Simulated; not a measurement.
# What PBE and CCSD(T) cost for CH2AlCl2

CH2AlCl2 has 6 atoms, and is taken here with a charge of +1 and with spin multiplicity 1. A run at the CCSD(T)/def2-TZVPP level (185 basis functions) took 57 s, on 2 threads of an Arm Neoverse V1. Every run below took under a minute.

Neighbour distances include: Al–Cl 2.06 Å, C–Cl 1.62 Å, Al–C 2.03 Å, Al–H 1.55 Å. Single points, computed with an electronic-structure code. Settings: def2-TZVPP (185 functions). Hardware for each run: 2 threads of an Arm Neoverse V1.

| Method | Energy (hartree) | Correlation energy (hartree) | HOMO–LUMO gap (eV) | Wall time | Notes |
| --- | --- | --- | --- | --- | --- |
| PBE-D4 | −1201.33600 | – | – | 2.7 s |  |
| r²SCAN-D4 | −1201.78332 | – | – | 6.5 s |  |
| B3LYP-D4 | −1201.95483 | – | – | 3.6 s |  |
| PBE0-D4 | −1201.43008 | – | 4.11 | 4.9 s |  |
| ωB97M-V | −1201.81549 | – | – | 12 s |  |
| CCSD(T) | −1200.39369 | −0.65963 | – | 57 s | 16 frozen orbitals |

On like hardware and at like settings, r²SCAN-D4 took about 2.4 times as long as PBE-D4, ωB97M-V about 4.4 times and CCSD(T) about 21 times.

The CCSD(T) run was launched with `dft run in.yaml --threads 2 --pin off --events-out ev --progress --plain --max-ram 4352MiB`.

Each time is the wall time of a single run on a shared host, where other jobs can slow it. The program was a development build of December 2026, and later builds may differ in speed. Unless noted, its times include a search for a lower state from other starts. Results belong to these settings; their convergence is not shown here.
